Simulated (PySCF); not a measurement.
Timings for C2H6GeOSi: ωB97X-D and PBE0

C2H6GeOSi (SMILES C#[C][GeH2][O][SiH3]) has 11 atoms, and is taken here as neutral and with spin multiplicity 1. An NMR calculation at the PBE0/pcSseg-1 level (146 basis functions) needed 29 s in PySCF, on 1 thread of an Arm Neoverse N1.

Neighbour distances include: Ge–O 1.77 Å, Ge–C 1.90 Å, Si–O 1.66 Å, C–C 1.22 Å. NMR calculations, run with PySCF 2.14.0 (with in-house routines). Settings: density fitting. Hardware for each run: 1 thread of an Arm Neoverse N1.

Method   Basis                     Mean C shielding (ppm)  Mean H shielding (ppm)  HOMO–LUMO gap (eV)  Wall time  Notes
PBE0     pcSseg-1 (146 functions)  88.6                    26.52                   7.69                29 s       continuum solvent, chloroform; also field gradients
ωB97X-D  pcSseg-2 (298 functions)  86.9                    26.72                   11.16               1.8 min

No cost ratio is given, since the runs differ in settings.

Times are wall-clock times, each measured once on a shared host, where other jobs can slow it. The results hold for the settings shown, and need not be converged.
